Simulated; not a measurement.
# C2FO2 at 2 levels of theory: results, times and hardware

C2FO2 (SMILES FC12O[C+]1O2) has 5 atoms, and is taken here with a charge of +1 and with spin multiplicity 1. A run at the r²SCAN-D4/def2-SVP level (70 basis functions) finished in 1.1 s, on 1 thread of an Intel Xeon 6975P-C (Granite Rapids). Every run below took under ten seconds.

Neighbour distances: C–F 1.24 Å, C–O 1.32 to 1.35 Å, C–C 1.71 Å. Single points, run with an electronic-structure code. Each one ran with 1 thread of an Intel Xeon 6975P-C (Granite Rapids).
- r²SCAN-D4 (def2-SVP, 70 functions; no search from other starts): 1.1 s; energy −325.56184 hartree, HOMO–LUMO gap 3.32 eV
- HF (STO-3G, 25 functions): 0.12 s; energy −320.09374 hartree

No cost ratio is given, since the runs differ in settings.

The r²SCAN-D4/def2-SVP run was launched with `dft run input.yaml --threads 1 --pin off --max-ram 2610MiB --events-out events.jsonl --progress --plain --runs-dir runs`.

Each time is the wall time of a single run on a host shared with other jobs, which makes it rough. The program was a development build of December 2026, and later builds may differ in speed. Unless noted, its times include a search for a lower state from other starts. Results belong to these settings; their convergence is not shown here.
